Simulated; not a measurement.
# What HF and r²SCAN cost for HSeO2F

HSeO2F (SMILES [O-][SeH+]OF) has 5 atoms, and is taken here as neutral and with spin multiplicity 1. A run at the r²SCAN-D4/def2-SVP level (79 basis functions) took 1.8 s, on 1 thread of an Arm Neoverse V2.

Neighbour distances: Se–O 1.56 to 1.87 Å, O–F 1.39 Å, Se–H 1.50 Å. Single points, run with an electronic-structure code. Each run used 1 thread of an Arm Neoverse V2.
- r²SCAN-D4 (def2-SVP, 79 functions; no search from other starts): 1.8 s; energy −2651.62269 hartree
- HF (STO-3G, 34 functions): 0.20 s; energy −2619.56928 hartree

No ratio is drawn from the two times, since the runs differ in settings.

The r²SCAN-D4/def2-SVP run was launched with `dft run input.yaml --threads 1 --pin off --max-ram 2610MiB --events-out events.jsonl --progress --plain --runs-dir runs`.

Times are wall-clock times, each measured once on a host shared with other jobs, which makes it rough. The times of the program are those of a development build of December 2026. Unless noted, its times include a search for a lower state from other starts. The results hold for the settings shown, and need not be converged.
